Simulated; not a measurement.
# C2H6Cl4OTi at 10 levels of theory: results, times and hardware

C2H6Cl4OTi has 14 atoms, and is taken here as neutral and with spin multiplicity 1. A run at the CCSD(T)/def2-TZVPP level took 24 s, on one NVIDIA H100 GPU and 4 threads of an AMD EPYC 7R13 (Zen 3).

Neighbour distances: Ti–Cl 2.18 to 2.21 Å, Ti–O 2.30 Å, C–O 1.42 Å, C–H 1.09 to 1.10 Å. Single points, run with an electronic-structure code. Settings: def2-TZVPP.

| Method | Energy (hartree) | Dipole (D) | Wall time | Hardware | Notes |
| --- | --- | --- | --- | --- | --- |
| LDA | −2836.46211 | 4.46 | 9.4 s | 8 threads, Intel Xeon at 2.5 GHz (Skylake/Cascade Lake) | also forces |
| PBE-D4 | −2844.56951 | 4.44 | 12 s | 8 threads, Intel Xeon at 2.5 GHz (Skylake/Cascade Lake) | also forces |
| B97M-V | −2845.00544 | 4.51 | 41 s | 8 threads, Intel Xeon at 2.5 GHz (Skylake/Cascade Lake) | also forces |
| r²SCAN-D4 | −2845.48832 | 4.60 | 22 s | 8 threads, Intel Xeon at 2.5 GHz (Skylake/Cascade Lake) | also forces |
| B3LYP-D4 | −2845.80913 | 4.61 | 30 s | 8 threads, Intel Xeon at 2.5 GHz (Skylake/Cascade Lake) | also forces |
| PBE0-D4 | −2844.72563 | 4.63 | 29 s | 8 threads, Intel Xeon at 2.5 GHz (Skylake/Cascade Lake) | also forces |
| ωB97M-V | −2845.47382 | 4.65 | 55 s | 8 threads, Intel Xeon at 2.5 GHz (Skylake/Cascade Lake) | also forces |
| B2PLYP | −2844.89947 | – | 32 s | 8 threads, Intel Xeon at 2.5 GHz (Skylake/Cascade Lake) |  |
| MP2 | −2842.65946 | – | 23 s | 8 threads, Intel Xeon at 2.5 GHz (Skylake/Cascade Lake) |  |
| CCSD(T) | −2842.82161 | – | 24 s | 1 × NVIDIA H100 + 4 threads, AMD EPYC 7R13 (Zen 3) |  |

At the same numerical settings on the same kind of machine, r²SCAN-D4 took about 1.9 times as long as PBE-D4, and ωB97M-V about 4.7 times. No ratio to PBE-D4 is drawn for B2PLYP, MP2 or CCSD(T), since the runs differ in hardware or settings.

The MP2 run was launched with `dft run input.yaml --threads 8 --pin off --max-ram 18432MiB --backend cpu --events-out ev --progress --plain --runs-dir out`.

Times are wall-clock times, each measured once on a host shared with other jobs, which makes it rough. Other jobs may have used the GPU too. The program was a development build of December 2026, and later builds may differ in speed. Unless noted, its times include a search for a lower state from other starts. The results hold for the settings shown, and need not be converged.
